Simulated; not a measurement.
C4H4Mg: results and run times by method

C4H4Mg has 9 atoms, and is taken here as neutral and with spin multiplicity 1. A run at the r²SCAN-D4/def2-SVP level (94 basis functions) took 7.9 s, on 1 thread of an Intel Xeon at 2.5 GHz (Skylake/Cascade Lake). Every run below took under ten seconds.

Neighbour distances: Mg–C 2.06 Å, C–C 1.30 to 1.50 Å, C–H 1.08 Å. Single points, run with an electronic-structure code. Hardware for each run: 1 thread of an Intel Xeon at 2.5 GHz (Skylake/Cascade Lake).

Method     Basis                    Energy (hartree)  Wall time  Notes
r²SCAN-D4  def2-SVP (94 functions)  −354.42938        7.9 s      no search from other starts
HF         STO-3G (33 functions)    −348.80598        1.0 s

No cost ratio is given, since the runs differ in settings. A busy host probably lengthened the run of r²SCAN-D4/def2-SVP.

The r²SCAN-D4/def2-SVP run was launched with:
    dft run input.yaml --threads 1 --pin off --max-ram 2610MiB --events-out events.jsonl --progress --plain --runs-dir runs

Times are wall-clock times, each measured once on a host shared with other jobs, which makes it rough. The times of the program are those of a development build of December 2026. Unless noted, its times include a search for a lower state from other starts. The results hold for the settings shown, and need not be converged.
